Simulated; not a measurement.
# The cost of calculations on C4H6Na

C4H6Na (SMILES [CH2][CH][CH][CH2].[Na]) has 11 atoms, and is taken here as neutral and with spin multiplicity 2. A run at the r²SCAN-D4/def2-SVP level (101 basis functions) needed 4.2 s, on 2 threads of an Arm Neoverse V1. Every run below took under ten seconds.

Neighbour distances: C–C 1.36 to 1.42 Å, C–H 1.08 to 1.09 Å. No bond of normal length joins C4H6 and Na, which come within 3.05 Å. Single points, run with an electronic-structure code. Settings: unrestricted. Hardware for each run: 2 threads of an Arm Neoverse V1.

| Method | Basis | Energy (hartree) | Wall time | Notes |
| --- | --- | --- | --- | --- |
| r²SCAN-D4 | def2-SVP (101 functions) | −317.96468 | 4.2 s | no search from other starts |
| HF | STO-3G (35 functions) | −312.78258 | 0.18 s |  |

No cost ratio is given, since the runs differ in settings.

The r²SCAN-D4/def2-SVP run was launched with `dft run input.yaml --threads 2 --pin off --max-ram 4350MiB --events-out events.jsonl --progress --plain --runs-dir runs`.

Times are wall-clock times, each measured once on a host shared with other jobs, which makes it rough. The times of the program are those of a development build of December 2026. Unless noted, its times include a search for a lower state from other starts. Results belong to these settings; their convergence is not shown here.
